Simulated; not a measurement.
Sn3Se3 at 8 levels of theory: results, times and hardware

Sn3Se3 has 6 atoms, and is taken here as neutral and with spin multiplicity 1. A run at the RPA@PBE/def2-TZVP level (294 basis functions) needed 28 s, on 4 threads of an Arm Neoverse V1, building on an earlier run.

Neighbour distances: Sn–Se 2.54 to 2.86 Å. Single points, run with an electronic-structure code. Settings: def2-TZVP (294 functions); no search from other starts; core potential; started from an earlier run. Each run used 4 threads of an Arm Neoverse V1.

Method      Energy (hartree)  Correlation energy (hartree)  HOMO–LUMO gap (eV)  Dipole (D)  Wall time  Notes
PBE-D4      −7846.80405       –                             1.93                –           6.5 s
B97M-V      −7846.51787       –                             2.04                –           34 s
r²SCAN-D4   −7848.06895       –                             2.13                –           16 s
HF          −7839.84695       –                             7.32                –           30 s
PBE0-D4     −7847.03765       –                             3.26                2.78        36 s       also forces
r²SCAN0-D4  −7847.95326       –                             3.40                –           31 s
MP2         −7841.57339       −1.72637                      –                   –           24 s       39 frozen orbitals
RPA@PBE     −7842.14061       −2.40862                      –                   –           28 s       39 frozen orbitals

No ratio to PBE-D4 is drawn for the higher levels, because of different settings or a start from an earlier run.

The RPA@PBE run was launched with:
    dft run in.yaml --threads 4 --pin off --events-out ev --progress --plain --max-ram 4787MiB

Each time is the wall time of a single run on a shared host, where other jobs can slow it. The program was a development build of December 2026, and later builds may differ in speed. The results hold for the settings shown, and need not be converged.
